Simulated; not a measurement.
# C2H4AlBeF at 4 levels of theory: results, times and hardware

C2H4AlBeF has 9 atoms, and is taken here as neutral and with spin multiplicity 1. A run at the CCSD(T)/def2-SVP level (89 basis functions) needed 7.2 s, on 1 thread of an Arm Neoverse V1. Every run below took under a minute.

Neighbour distances include: Al–F 1.78 Å, Al–C 1.92 Å, Be–F 1.71 Å, C–C 1.37 Å. Single points, run with an electronic-structure code. Each run used 1 thread of an Arm Neoverse V1.
- PBE0 (def2-TZVPD, 215 functions; also forces): 13 s; energy −435.42042 hartree, HOMO–LUMO gap 5.43 eV, dipole 3.87 D
- MP2 (def2-TZVPP, 210 functions; 8 frozen orbitals): 6.6 s; energy −434.90848 hartree, correlation energy −0.71936 hartree
- CCSD(T) (def2-SVP, 89 functions; 8 frozen orbitals): 7.2 s; energy −434.47422 hartree, correlation energy −0.59711 hartree

No ratio to PBE0/def2-TZVPD is drawn for MP2/def2-TZVPP or CCSD(T)/def2-SVP, since the runs differ in settings.

Another geometry was used too. Neighbour distances include: Al–F 1.68 Å, Al–C 1.94 Å, Be–F 1.75 Å, C–C 1.36 Å. Single point, run with an electronic-structure code. Settings: def2-SVP (89 functions); no search from other starts. r²SCAN-D4 took 3.0 s on 1 thread of an Arm Neoverse V1. Result: energy −435.31286 hartree.

The CCSD(T)/def2-SVP run was launched with `dft run input.yaml --threads 1 --pin off --max-ram 2610MiB --events-out events.jsonl --progress --plain --runs-dir runs`.

Each time is the wall time of a single run on a host shared with other jobs, which makes it rough. The times of the program are those of a development build of December 2026. Unless noted, its times include a search for a lower state from other starts. Results belong to these settings; their convergence is not shown here.
